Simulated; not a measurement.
CH3FLiN: results and run times by method

CH3FLiN (SMILES C=[NH+][Li-][F]) has 7 atoms, and is taken here as neutral and with spin multiplicity 3, which need not be its ground state. A run at the PBE0/def2-TZVPD level (158 basis functions) needed 32 s, on 1 thread of an Intel Xeon at 2.5 GHz (Skylake/Cascade Lake).

Neighbour distances include: C–N 1.27 Å, Li–F 1.59 Å, Li–N 2.00 Å, N–H 1.02 Å. Single point, computed with an electronic-structure code. Settings: def2-TZVPD (158 functions); unrestricted. PBE0 took 32 s on 1 thread of an Intel Xeon at 2.5 GHz (Skylake/Cascade Lake). Result: energy −201.76073 hartree.

Another geometry was used too. Neighbour distances include: C–N 1.25 Å, Li–F 1.55 Å, Li–N 2.06 Å, N–H 1.02 Å. Single point, computed with an electronic-structure code. Settings: def2-SVP (66 functions); unrestricted; no search from other starts. r²SCAN-D4 took 9.0 s on 1 thread of an Intel Xeon at 2.5 GHz (Skylake/Cascade Lake). Result: energy −201.64100 hartree.

The PBE0/def2-TZVPD run was launched with:
    dft run input.yaml --threads 1 --pin off --max-ram 2610MiB --events-out events.jsonl --progress --plain --runs-dir runs

Each time is the wall time of a single run on a shared host, where other jobs can slow it. The program was a development build of December 2026, and later builds may differ in speed. Unless noted, its times include a search for a lower state from other starts. Results belong to these settings; their convergence is not shown here.
